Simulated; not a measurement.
# Timings for C2H3ClGe: LDA, CCSD(T) and more

C2H3ClGe (SMILES [Cl][GeH]1[CH]=[CH]1) has 7 atoms, and is taken here as neutral and with spin multiplicity 1. A run at the CCSD(T)/def2-TZVPP level (194 basis functions) took 96 s, on 2 threads of an Arm Neoverse V1.

Neighbour distances include: Ge–Cl 2.15 Å, Ge–C 1.89 Å, C–C 1.33 Å, Ge–H 1.52 Å. Single points, run with an electronic-structure code. Hardware for each run: 2 threads of an Arm Neoverse V1.

| Method | Basis | Energy (hartree) | Correlation energy (hartree) | HOMO–LUMO gap (eV) | Dipole (D) | Wall time | Notes |
| --- | --- | --- | --- | --- | --- | --- | --- |
| LDA | def2-TZVPP (194 functions) | −2609.84337 | – | 4.40 | – | 1.5 s |  |
| revPBE-D4 | def2-TZVPP (194 functions) | −2614.96704 | – | 4.58 | – | 2.5 s |  |
| B97M-V | def2-TZVPP (194 functions) | −2614.71434 | – | 5.18 | – | 12 s |  |
| r²SCAN-D4 | def2-TZVPP (194 functions) | −2615.13052 | – | 5.02 | 2.10 | 6.5 s | also forces |
| HSE06-D4 | def2-TZVPP (194 functions) | −2614.69960 | – | 5.97 | – | 4.1 s |  |
| PBE0-D4 | def2-TZVPP (194 functions) | −2614.71145 | – | 6.75 | – | 3.9 s |  |
| r²SCANh-D4 | def2-TZVPP (194 functions) | −2615.11728 | – | 5.83 | – | 7.0 s |  |
| B2PLYP | def2-TZVPP (194 functions) | −2614.64623 | – | – | – | 6.5 s | 16 frozen orbitals |
| MP2 | def2-QZVPP (363 functions) | −2613.45427 | −1.05329 | – | – | 23 s | 16 frozen orbitals |
| RPA@PBE | def2-TZVPP (194 functions) | −2613.48418 | −1.19905 | – | – | 5.5 s | 16 frozen orbitals |
| CCSD(T) | def2-TZVPP (194 functions) | −2613.15762 | −0.81463 | – | – | 96 s | 16 frozen orbitals |

At the same numerical settings on the same kind of machine, B2PLYP/def2-TZVPP took about 4.3 times as long as LDA/def2-TZVPP, RPA@PBE/def2-TZVPP about 3.7 times and CCSD(T)/def2-TZVPP about 64 times. No ratio to LDA/def2-TZVPP is drawn for r²SCAN-D4/def2-TZVPP or MP2/def2-QZVPP, since the runs differ in settings.

The CCSD(T)/def2-TZVPP run was launched with `dft run in.yaml --threads 2 --pin off --events-out ev --progress --plain --max-ram 4352MiB`.

Each time is the wall time of a single run on a host shared with other jobs, which makes it rough. The program was a development build of December 2026, and later builds may differ in speed. Unless noted, its times include a search for a lower state from other starts. The results hold for the settings shown, and need not be converged.
